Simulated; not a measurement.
# CH4BeGeSi: results and run times by method

CH4BeGeSi has 8 atoms, and is taken here as neutral and with spin multiplicity 1. A run at the r²SCAN-D4/def2-SVP level (93 basis functions) finished in 1.8 s, on 2 threads of an Arm Neoverse V2.

Neighbour distances include: Ge–Si 2.41 Å, Ge–C 2.01 Å, Si–C 1.92 Å, Be–Si 2.21 Å. Single points, computed with an electronic-structure code. Hardware for each run: 2 threads of an Arm Neoverse V2.

| Method | Basis | Energy (hartree) | Wall time | Notes |
| --- | --- | --- | --- | --- |
| r²SCAN-D4 | def2-SVP (93 functions) | −2421.13342 | 1.8 s | no search from other starts |
| HF | STO-3G (41 functions) | −2391.34716 | 0.20 s |  |

No ratio is drawn from the two times, since the runs differ in settings.

The r²SCAN-D4/def2-SVP run was launched with `dft run input.yaml --threads 2 --pin off --max-ram 4350MiB --events-out events.jsonl --progress --plain --runs-dir runs`.

Times are wall-clock times, each measured once on a host shared with other jobs, which makes it rough. The times of the program are those of a development build of December 2026. Unless noted, its times include a search for a lower state from other starts. Results belong to these settings; their convergence is not shown here.
